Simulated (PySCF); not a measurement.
# What PBE and PBE0 cost for C2H3O3S

C2H3O3S (SMILES O=S1O[CH]CO1) has 9 atoms, and is taken here as neutral and with spin multiplicity 2. A run at the PBE0-D3(BJ)/def2-TZVP level (210 basis functions) needed 30 s in PySCF, on 1 thread of an Arm Neoverse N1. Every run below took under five minutes.

Neighbour distances: S–O 1.46 to 1.71 Å, C–O 1.36 to 1.42 Å, C–C 1.50 Å, C–H 1.09 to 1.11 Å. Single points, run with PySCF 2.14.0 (with in-house routines). Settings: def2-TZVP (210 functions); unrestricted; density fitting. Hardware for each run: 1 thread of an Arm Neoverse N1.

| Method | Energy (hartree) | Dipole (D) | Wall time |
| --- | --- | --- | --- |
| LDA | −698.29586 | 2.34 | 28 s |
| PBE-D3(BJ) | −701.45401 | 2.25 | 37 s |
| r²SCAN-D3(BJ) | −701.76424 | 2.40 | 74 s |
| HF | −699.63832 | 2.78 | 15 s |
| CAM-B3LYP-D3(BJ) | −701.83529 | 2.39 | 37 s |
| LC-ωPBE | −701.63056 | 2.41 | 48 s |
| PBE0-D3(BJ) | −701.47274 | 2.37 | 30 s |

With matching settings and hardware, PBE0-D3(BJ) took about 0.81 times as long as PBE-D3(BJ). A ratio under one can come from fewer iterations or a quieter host. No ratio to PBE-D3(BJ) is drawn for r²SCAN-D3(BJ), since the runs differ in settings.

Each time is the wall time of a single run on a shared host, where other jobs can slow it. Results belong to these settings; their convergence is not shown here.
